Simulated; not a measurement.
How long does r²SCAN take for CH4LiSi?

CH4LiSi has 7 atoms, and is taken here with a charge of +1 and with spin multiplicity 1. A run at the r²SCAN-D4/def2-SVP level (61 basis functions) took 0.87 s, on 2 threads of an Arm Neoverse V2.

Neighbour distances: Si–C 1.78 Å, Li–Si 2.76 Å, Li–C 2.09 Å, C–H 1.09 Å. No bond of normal length joins CH2LiSi, H and H, which come within 0.83 Å. Single points, computed with an electronic-structure code. Each run used 2 threads of an Arm Neoverse V2.

Method     Basis                    Energy (hartree)  Wall time  Notes
r²SCAN-D4  def2-SVP (61 functions)  −337.01049        0.87 s     no search from other starts
HF         STO-3G (23 functions)    −332.42210        0.06 s

No cost ratio is given, since the runs differ in settings.

The r²SCAN-D4/def2-SVP run was launched with:
    dft run input.yaml --threads 2 --pin off --max-ram 4350MiB --events-out events.jsonl --progress --plain --runs-dir runs

Times are wall-clock times, each measured once on a host shared with other jobs, which makes it rough. The times of the program are those of a development build of December 2026. Unless noted, its times include a search for a lower state from other starts. Results belong to these settings; their convergence is not shown here.
